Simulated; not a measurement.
How long does r²SCAN take for C2H2P2?

C2H2P2 (SMILES C1=PC=P1) has 6 atoms, and is taken here as neutral and with spin multiplicity 1. A run at the r²SCAN-D4/def2-SVP level (74 basis functions) took 1.8 s, on 1 thread of an Arm Neoverse V2.

Neighbour distances: C–P 1.68 to 1.88 Å, C–H 1.08 Å. Single points, run with an electronic-structure code. Each one ran with 1 thread of an Arm Neoverse V2.

Method     Basis                    Energy (hartree)  Wall time  Notes
r²SCAN-D4  def2-SVP (74 functions)  −759.63397        1.8 s      no search from other starts
HF         STO-3G (30 functions)    −749.64155        0.14 s

No cost ratio is given, since the runs differ in settings.

The r²SCAN-D4/def2-SVP run was launched with:
    dft run input.yaml --threads 1 --pin off --max-ram 2610MiB --events-out events.jsonl --progress --plain --runs-dir runs

Times are wall-clock times, each measured once on a host shared with other jobs, which makes it rough. The program was a development build of December 2026, and later builds may differ in speed. Unless noted, its times include a search for a lower state from other starts. Results belong to these settings; their convergence is not shown here.
